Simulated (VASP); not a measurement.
# The cost of calculations on Al6O

The system is a crystal of composition Al6O. A run at the r²SCAN level (7 atoms, 8×8×8 k mesh) needed 16 min in VASP, with 1 MPI rank on an AMD EPYC (Zen 5).

Cell: 7 atoms, space group I4/mmm, edges of 5.479 Å, angles of 104.2°, 104.2° and 120.5°, 17.57 Å³ per atom. Single points with forces and stress, run with VASP 6.6.1. Settings: an 8×8×8 k mesh; no spin polarisation.

| Method | Basis | Gap (eV) | Pressure (GPa) | Largest force (eV/Å) | Wall time | Hardware |
| --- | --- | --- | --- | --- | --- | --- |
| PBE | PAW (Al, O), 520 eV | none | −0.1 | 0.004 | 70 s | 1 MPI rank, Intel Xeon 6975P-C (Granite Rapids) |
| r²SCAN | PAW (Al, O), 660 eV | none | −2.5 | 0.271 | 16 min | 1 MPI rank, AMD EPYC (Zen 5) |

No cost ratio is given, since the runs differ in hardware and settings. The time of r²SCAN includes a first step with PBE, which took 3.0 min.

Each step of the r²SCAN run was launched with `mpirun -np 1 vasp_std > vasp.out`.

Times are wall-clock times, each measured once on a shared host, where other jobs can slow it. Results belong to these settings; their convergence is not shown here.
